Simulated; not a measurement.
# The cost of calculations on Cu5

Cu5 has 5 atoms, and is taken here with a charge of +1 and with spin multiplicity 1. A run at the CCSD(T)/def2-SVP level (155 basis functions) needed 26 s, on 4 threads of an Arm Neoverse V2, building on an earlier run.

Neighbour distances: Cu–Cu 2.28 to 2.36 Å. Single points, run with an electronic-structure code. Each one ran with 4 threads of an Arm Neoverse V2.

| Method | Basis | Energy (hartree) | Correlation energy (hartree) | HOMO–LUMO gap (eV) | Wall time | Notes |
| --- | --- | --- | --- | --- | --- | --- |
| PBE-D4 | def2-TZVP (225 functions) | −8201.28840 | – | 2.09 | 3.6 s | no search from other starts; started from an earlier run |
| r²SCAN-D4 | def2-TZVP (225 functions) | −8202.41263 | – | 2.38 | 8.0 s | no search from other starts; started from an earlier run |
| HF | STO-3G (90 functions) | −8101.59843 | – | 4.20 | 11 s | no search from other starts |
| B3LYP | def2-SVPD (170 functions) | −8201.51513 | – | – | 10 s | unrestricted; also forces |
| PBE0-D4 | def2-TZVP (225 functions) | −8201.25319 | – | 3.91 | 8.5 s | no search from other starts; started from an earlier run |
| B2PLYP | def2-TZVP (225 functions) | −8200.96173 | – | – | 12 s | 45 frozen orbitals; no search from other starts; started from an earlier run |
| MP2 | def2-TZVP (225 functions) | −8196.65991 | −2.15705 | – | 7.5 s | 45 frozen orbitals; no search from other starts; started from an earlier run |
| RPA@PBE | def2-TZVP (225 functions) | −8196.89918 | −2.62997 | – | 11 s | 45 frozen orbitals; no search from other starts; started from an earlier run |
| CCSD(T) | def2-SVP (155 functions) | −8194.82447 | −1.46368 | – | 26 s | 45 frozen orbitals; no search from other starts; started from an earlier run |

No ratio to PBE-D4/def2-TZVP is drawn for the higher levels, because of different settings or a start from an earlier run.

The CCSD(T)/def2-SVP run was launched with `dft run in.yaml --threads 4 --pin off --events-out ev --progress --plain --max-ram 8704MiB`.

Times are wall-clock times, each measured once on a shared host, where other jobs can slow it. The program was a development build of December 2026, and later builds may differ in speed. Unless noted, its times include a search for a lower state from other starts. Results belong to these settings; their convergence is not shown here.
